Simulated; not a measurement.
# The cost of calculations on C2H8BrGaSi

C2H8BrGaSi (SMILES [CH3][Ga]([Br])[CH2][SiH3]) has 13 atoms, and is taken here as neutral and with spin multiplicity 3, which need not be its ground state. A run at the CCSD(T)/def2-SVP level (150 basis functions) needed 5.4 min, on 2 threads of an Arm Neoverse V1.

Neighbour distances include: Ga–Br 2.39 Å, Ga–C 2.10 to 2.26 Å, Si–C 1.88 Å, Si–H 1.50 to 1.52 Å. Single points, computed with an electronic-structure code. Settings: unrestricted. Each run used 2 threads of an Arm Neoverse V1.

| Method | Basis | Energy (hartree) | Correlation energy (hartree) | Wall time | Notes |
| --- | --- | --- | --- | --- | --- |
| MP2 | def2-TZVPP (312 functions) | −4865.96536 | −0.95487 | 44 s | 25 frozen orbitals |
| CCSD(T) | def2-SVP (150 functions) | −4865.13814 | −0.88625 | 5.4 min | 25 frozen orbitals |

No ratio is drawn from the two times, since the runs differ in settings.

The CCSD(T)/def2-SVP run was launched with `dft run input.yaml --threads 2 --pin off --max-ram 5220MiB --events-out events.jsonl --progress --plain --runs-dir runs`.

Times are wall-clock times, each measured once on a host shared with other jobs, which makes it rough. The times of the program are those of a development build of December 2026. Unless noted, its times include a search for a lower state from other starts. Results belong to these settings; their convergence is not shown here.
